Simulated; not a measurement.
# The cost of calculations on C5H4BrNO

C5H4BrNO (SMILES BrC=Cc1cocn1) has 12 atoms, and is taken here as neutral and with spin multiplicity 1. A run at the CCSD(T)/def2-SVP level (150 basis functions) finished in 15 s, on 4 threads of an AMD EPYC 9R45 (Zen 5).

Neighbour distances include: C–Br 1.87 Å, C–O 1.34 to 1.35 Å, C–N 1.29 to 1.39 Å, C–C 1.34 to 1.45 Å. Single points, run with an electronic-structure code. Each run used 4 threads of an AMD EPYC 9R45 (Zen 5).

| Method | Basis | Energy (hartree) | Correlation energy (hartree) | Wall time | Notes |
| --- | --- | --- | --- | --- | --- |
| MP2 | def2-TZVPP (321 functions) | −2894.95946 | −1.48426 | 4.2 s | 16 frozen orbitals |
| CCSD(T) | def2-SVP (150 functions) | −2894.08857 | −1.29686 | 15 s | 16 frozen orbitals |

No cost ratio is given, since the runs differ in settings.

Another geometry was used too. Neighbour distances include: C–Br 1.88 Å, C–O 1.34 to 1.35 Å, C–N 1.29 to 1.38 Å, C–C 1.33 to 1.44 Å. Single point, computed with an electronic-structure code. Settings: def2-SVP (150 functions); no search from other starts. r²SCAN-D4 took 0.72 s on 4 threads of an AMD EPYC 9R45 (Zen 5). Result: energy −2896.29389 hartree.

The CCSD(T)/def2-SVP run was launched with `dft run input.yaml --threads 4 --pin off --max-ram 7830MiB --events-out events.jsonl --progress --plain --runs-dir runs`.

Each time is the wall time of a single run on a host shared with other jobs, which makes it rough. The program was a development build of December 2026, and later builds may differ in speed. Unless noted, its times include a search for a lower state from other starts. Results belong to these settings; their convergence is not shown here.
